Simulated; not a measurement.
# SiSbNO at 3 levels of theory: results, times and hardware

SiSbNO (SMILES [O]=[Sb][N]=[Si]) has 4 atoms, and is taken here as neutral and with spin multiplicity 1. A run at the CCSD(T)/def2-TZVPP level (154 basis functions) needed 2.0 min, on 1 thread of an Intel Xeon at 2.5 GHz (Skylake/Cascade Lake). Every run below took under five minutes.

Neighbour distances: Sb–O 1.84 Å, Sb–N 2.04 Å, Si–N 1.59 Å. Single points, computed with an electronic-structure code. Settings: core potential. Each run used 1 thread of an Intel Xeon at 2.5 GHz (Skylake/Cascade Lake).

| Method | Basis | Energy (hartree) | Correlation energy (hartree) | HOMO–LUMO gap (eV) | Dipole (D) | Wall time | Notes |
| --- | --- | --- | --- | --- | --- | --- | --- |
| PBE0 | def2-TZVPD (176 functions) | −659.49419 | – | 4.11 | 4.42 | 17 s | also forces |
| CCSD(T) | def2-TZVPP (154 functions) | −658.42920 | −0.91635 | – | – | 2.0 min | 11 frozen orbitals |

No cost ratio is given, since the runs differ in settings.

Another geometry was used too. Neighbour distances: Sb–O 1.77 Å, Sb–N 1.98 Å, Si–N 1.62 Å. Single point, computed with an electronic-structure code. Settings: def2-SVP (72 functions); no search from other starts; core potential. r²SCAN-D4 took 3.0 s on 1 thread of an Intel Xeon at 2.5 GHz (Skylake/Cascade Lake). Result: energy −659.45899 hartree, HOMO–LUMO gap 2.42 eV.

The CCSD(T)/def2-TZVPP run was launched with `dft run input.yaml --threads 1 --pin off --max-ram 2610MiB --events-out events.jsonl --progress --plain --runs-dir runs`.

Each time is the wall time of a single run on a host shared with other jobs, which makes it rough. The times of the program are those of a development build of December 2026. Unless noted, its times include a search for a lower state from other starts. The results hold for the settings shown, and need not be converged.
